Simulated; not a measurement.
Timings for Si2NH5F3: r²SCAN and PBE0

Si2NH5F3 (SMILES F[Si](F)(F)[NH2+][SiH3]) has 11 atoms, and is taken here with a charge of +1 and with spin multiplicity 3, which need not be its ground state. A run at the PBE0/def2-SVPD level (177 basis functions) needed 35 s, on 2 threads of an Arm Neoverse V1.

Neighbour distances: Si–F 1.58 Å, Si–N 1.83 to 1.93 Å, Si–H 1.47 to 1.48 Å, N–H 1.03 Å. Single point, run with an electronic-structure code. Settings: def2-SVPD (177 functions); unrestricted. PBE0 took 35 s on 2 threads of an Arm Neoverse V1. Result: energy −934.91997 hartree.

Another geometry was used too. Neighbour distances: Si–F 1.56 Å, Si–N 1.80 to 1.97 Å, Si–H 1.46 Å, N–H 1.02 Å. Single point, computed with an electronic-structure code. Settings: def2-SVP (117 functions); unrestricted; no search from other starts. r²SCAN-D4 took 5.4 s on 2 threads of an Arm Neoverse V1. Result: energy −935.28146 hartree.

The PBE0/def2-SVPD run was launched with:
    dft run input.yaml --threads 2 --pin off --max-ram 4350MiB --events-out events.jsonl --progress --plain --runs-dir runs

Each time is the wall time of a single run on a host shared with other jobs, which makes it rough. The times of the program are those of a development build of December 2026. Unless noted, its times include a search for a lower state from other starts. The results hold for the settings shown, and need not be converged.
